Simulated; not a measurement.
# The cost of calculations on SrMgH4

The system is a crystal of composition SrMgH4. A relaxation of cell and atoms at the r²SCAN+rVV10 level (6 atoms, 6×6×6 k mesh) finished in 19 s, on 2 threads of an Arm Neoverse V1. Every run below took under a minute.

Starting cell: 6 atoms, space group F-43m, edges of 4.564 Å, angles of 60°, 11.21 Å³ per atom. Relaxation of cell and atoms, computed with an electronic-structure code. Settings: plane waves to 500 eV with PAW; a 6×6×6 k mesh; no spin polarisation. r²SCAN+rVV10 took 19 s on 2 threads of an Arm Neoverse V1. Result: relaxed volume 11.40 Å³/atom, no gap.

Starting cell: 6 atoms, space group F-43m, edges of 4.720 Å, angles of 60°, 12.39 Å³ per atom. Relaxation of cell and atoms, run with an electronic-structure code. Settings: plane waves to 420 eV with PAW; a 6×6×6 k mesh; no spin polarisation. PBEsol took 5.7 s on 2 threads of an Arm Neoverse V1. Result: relaxed volume 11.21 Å³/atom, no gap.

The r²SCAN+rVV10 run was launched with `dft run input.yaml --threads 2 --pin off --max-ram 2211MiB --backend cpu --events-out ev --progress --plain --runs-dir out`.

Times are wall-clock times, each measured once on a host shared with other jobs, which makes it rough. The times of the program are those of a development build of December 2026. Results belong to these settings; their convergence is not shown here.
